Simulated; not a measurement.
CdCl2: results and run times by method

CdCl2 has 3 atoms, and is taken here as neutral and with spin multiplicity 5, which need not be its ground state. A run at the CCSD(T)/def2-TZVPP level (140 basis functions) finished in 50 s, on 4 threads of an Arm Neoverse V2, building on an earlier run. Every run below took under a minute.

Neighbour distances: Cd–Cl 3.04 Å. Single points, computed with an electronic-structure code. Settings: unrestricted; no search from other starts. Each run used 4 threads of an Arm Neoverse V2.

Method      Basis                       Energy (hartree)  Correlation energy (hartree)  Wall time  Notes
BLYP-D4     def2-TZVP (114 functions)   −1087.91147       –                             4.5 s      core potential; started from an earlier run
PBE-D4      def2-TZVP (114 functions)   −1087.57220       –                             2.6 s      core potential; started from an earlier run
r²SCAN-D4   def2-TZVP (114 functions)   −1087.94449       –                             8.5 s      core potential; started from an earlier run
HF          STO-3G (45 functions)       −6320.48368       –                             4.7 s
HSE06-D4    def2-TZVP (114 functions)   −1087.62627       –                             5.5 s      core potential; started from an earlier run
LC-ωPBE     def2-TZVP (114 functions)   −1087.71874       –                             7.5 s      core potential; started from an earlier run
r²SCANh-D4  def2-TZVP (114 functions)   −1087.93016       –                             18 s       core potential; started from an earlier run
B2PLYP      def2-TZVP (114 functions)   −1087.54396       –                             14 s       10 frozen orbitals; core potential; started from an earlier run
MP2         def2-TZVP (114 functions)   −1086.51489       −0.77768                      23 s       10 frozen orbitals; core potential; started from an earlier run
RPA@PBE     def2-TZVP (114 functions)   −1086.87977       −1.18665                      9.5 s      10 frozen orbitals; core potential; started from an earlier run
CCSD(T)     def2-TZVPP (140 functions)  −1086.77385       −1.03643                      50 s       10 frozen orbitals; core potential; started from an earlier run

No ratio to PBE-D4/def2-TZVP is drawn for the higher levels, because of different settings or a start from an earlier run.

The CCSD(T)/def2-TZVPP run was launched with:
    dft run in.yaml --threads 4 --pin off --events-out ev --progress --plain --max-ram 3916MiB

Times are wall-clock times, each measured once on a host shared with other jobs, which makes it rough. The program was a development build of December 2026, and later builds may differ in speed. Results belong to these settings; their convergence is not shown here.
